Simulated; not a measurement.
# Timings for CH4NSi: PBE, CCSD(T) and more

CH4NSi has 7 atoms, and is taken here with a charge of −1 and with spin multiplicity 1. A run at the CCSD(T)/def2-TZVPPD level (190 basis functions) finished in 28 s, on 2 threads of an Intel Xeon Platinum 8259CL (Cascade Lake).

Neighbour distances: Si–N 1.66 Å, Si–C 1.95 Å, N–H 1.02 Å, C–H 1.10 Å. Single points, computed with an electronic-structure code. Settings: def2-TZVPPD (190 functions). Each run used 2 threads of an Intel Xeon Platinum 8259CL (Cascade Lake).

| Method | Energy (hartree) | Correlation energy (hartree) | HOMO–LUMO gap (eV) | Wall time | Notes |
| --- | --- | --- | --- | --- | --- |
| PBE-D4 | −384.54483 | – | – | 1.8 s |  |
| r²SCAN-D4 | −384.72381 | – | – | 3.1 s |  |
| B3LYP-D4 | −384.84398 | – | – | 2.6 s |  |
| PBE0-D4 | −384.57202 | – | 4.20 | 2.3 s |  |
| ωB97M-V | −384.74409 | – | – | 7.0 s |  |
| CCSD(T) | −384.16883 | −0.57521 | – | 28 s | 7 frozen orbitals |

On like hardware and at like settings, r²SCAN-D4 took about 1.7 times as long as PBE-D4, ωB97M-V about 3.9 times and CCSD(T) about 16 times. The highest filled level lies above zero in at least one run, where the extra charge is then held only by the finite basis.

The CCSD(T) run was launched with `dft run in.yaml --threads 2 --pin off --events-out ev --progress --plain --max-ram 4352MiB`.

Each time is the wall time of a single run on a shared host, where other jobs can slow it. The program was a development build of December 2026, and later builds may differ in speed. Unless noted, its times include a search for a lower state from other starts. The results hold for the settings shown, and need not be converged.
